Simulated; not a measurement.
# What r²SCAN and PBE0 cost for CH6BFN

CH6BFN (SMILES CB([NH3+])F) has 10 atoms, and is taken here with a charge of +1 and with spin multiplicity 3, which need not be its ground state. A run at the PBE0/def2-TZVPD level (205 basis functions) needed 7.8 s, on 2 threads of an Arm Neoverse V1. Every run below took under ten seconds.

Neighbour distances include: B–F 1.30 Å, B–N 1.58 Å, B–C 1.53 Å, N–H 1.03 Å. Single point, run with an electronic-structure code. Settings: def2-TZVPD (205 functions); unrestricted. PBE0 took 7.8 s on 2 threads of an Arm Neoverse V1. Result: energy −220.59229 hartree.

Another geometry was used too. Neighbour distances include: B–F 1.29 Å, B–N 1.57 Å, B–C 1.54 Å, N–H 1.02 to 1.03 Å. Single point, computed with an electronic-structure code. Settings: def2-SVP (86 functions); unrestricted; no search from other starts. r²SCAN-D4 took 2.2 s on 2 threads of an Arm Neoverse V1. Result: energy −220.46798 hartree.

The PBE0/def2-TZVPD run was launched with `dft run input.yaml --threads 2 --pin off --max-ram 4350MiB --events-out events.jsonl --progress --plain --runs-dir runs`.

Each time is the wall time of a single run on a host shared with other jobs, which makes it rough. The program was a development build of December 2026, and later builds may differ in speed. Unless noted, its times include a search for a lower state from other starts. Results belong to these settings; their convergence is not shown here.
